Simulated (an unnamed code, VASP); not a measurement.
# How long does r²SCAN take for PNO?

The system is a crystal of composition PNO. A relaxation of cell and atoms at the r²SCAN+rVV10 level (6 atoms, 8×8×8 k mesh) took 7.4 min in the unnamed code, on 2 threads of an Arm Neoverse V2.

Starting cell: 6 atoms, space group R-3m, edges of 4.918 Å, angles of 43.4°, 8.49 Å³ per atom. Relaxation of cell and atoms, computed with the unnamed code. Settings: plane waves to 500 eV with PAW; an 8×8×8 k mesh; no spin polarisation. r²SCAN+rVV10 took 7.4 min on 2 threads of an Arm Neoverse V2. Result: relaxed volume 10.86 Å³/atom, gap 2.69 eV.

The cell is the same as at the start above. Single point with forces and stress, run with VASP 6.6.1. Settings: plane waves to 600 eV with PAW (N, O, P); a 6×6×6 k mesh; no spin polarisation; PBEsol. Result: gap 0.18 eV, pressure 0.0 GPa, largest force 0.127 eV/Å.

The r²SCAN+rVV10 run was launched with `dft run input.yaml --threads 2 --pin off --max-ram 2211MiB --backend cpu --events-out ev --progress --plain --runs-dir out`.

Each time is the wall time of a single run on a shared host, where other jobs can slow it. The times of the unnamed code are those of a development build of December 2026. Gaps are read on the k mesh, which can miss the band edges. The results hold for the settings shown, and need not be converged.
